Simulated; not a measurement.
# C5H8FNO: results and run times by method

C5H8FNO (SMILES O=C1CCC(F)CN1) has 16 atoms, and is taken here as neutral and with spin multiplicity 1. A run at the CCSD(T)/def2-SVP level (152 basis functions) finished in 63 s, on 4 threads of an Arm Neoverse V1. Every run below took under five minutes.

Neighbour distances include: C–F 1.39 Å, C–O 1.22 Å, C–N 1.37 to 1.45 Å, C–C 1.52 to 1.53 Å. Single points, computed with an electronic-structure code. Each one ran with 4 threads of an Arm Neoverse V1.
- MP2 (def2-TZVPP, 360 functions; 8 frozen orbitals): 14 s; energy −424.44538 hartree, correlation energy −1.50611 hartree
- CCSD(T) (def2-SVP, 152 functions; 8 frozen orbitals): 63 s; energy −423.75026 hartree, correlation energy −1.30111 hartree

No ratio is drawn from the two times, since the runs differ in settings.

Another geometry was used too. Neighbour distances include: C–F 1.38 Å, C–O 1.21 Å, C–N 1.35 to 1.44 Å, C–C 1.52 to 1.54 Å. Single point, run with an electronic-structure code. Settings: def2-SVP (152 functions); no search from other starts. r²SCAN-D4 took 2.4 s on 4 threads of an Arm Neoverse V1. Result: energy −424.64238 hartree.

The CCSD(T)/def2-SVP run was launched with `dft run input.yaml --threads 4 --pin off --max-ram 7830MiB --events-out events.jsonl --progress --plain --runs-dir runs`.

Times are wall-clock times, each measured once on a host shared with other jobs, which makes it rough. The program was a development build of December 2026, and later builds may differ in speed. Unless noted, its times include a search for a lower state from other starts. Results belong to these settings; their convergence is not shown here.
